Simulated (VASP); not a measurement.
Sr8Zr5Ti3O24 at 2 levels of theory: results, times and hardware

The system is a periodic cell of composition Sr8Zr5Ti3O24. A run at the HSE06 level (40 atoms, 1×1×1 k mesh) took 3.4 min in VASP, on one NVIDIA H100 GPU and 1 MPI rank on an AMD EPYC 7R13 (Zen 3). Every run below took under ten minutes.

Cell: 40 atoms, space group P1, edges of 8.038 Å, angles of 90°, 12.98 Å³ per atom. Single points with forces and stress, computed with VASP 6.6.1. Settings: plane waves to 520 eV with PAW (O, Sr_sv, Ti_sv, Zr_sv); no spin polarisation.

Method  k mesh         Gap (eV)  Pressure (GPa)  Largest force (eV/Å)  Wall time  Hardware                                             Notes
PBEsol  1×1×1 shifted  3.15      0.6             0.078                 9.1 min    1 MPI rank, AMD EPYC 9R45 (Zen 5)                    symmetry off
HSE06   1×1×1          4.07      2.5             1.693                 3.4 min    1 × NVIDIA H100 + 1 MPI rank, AMD EPYC 7R13 (Zen 3)  PRECFOCK = Fast; also fields on a grid

No ratio is drawn from the two times, since the runs differ in hardware and settings. The time of HSE06 includes a first step with PBE, which took 46 s. A busy host probably lengthened the run of HSE06.

Each step of the HSE06 run was launched with:
    mpirun -np 1 vasp_gam > vasp.out

Each time is the wall time of a single run on a shared host, where other jobs can slow it. Other jobs may have used the GPU too. Gaps are read on the k mesh, which can miss the band edges. The 1×1×1 mesh is coarse, and a denser one would cost more. The results hold for the settings shown, and need not be converged.
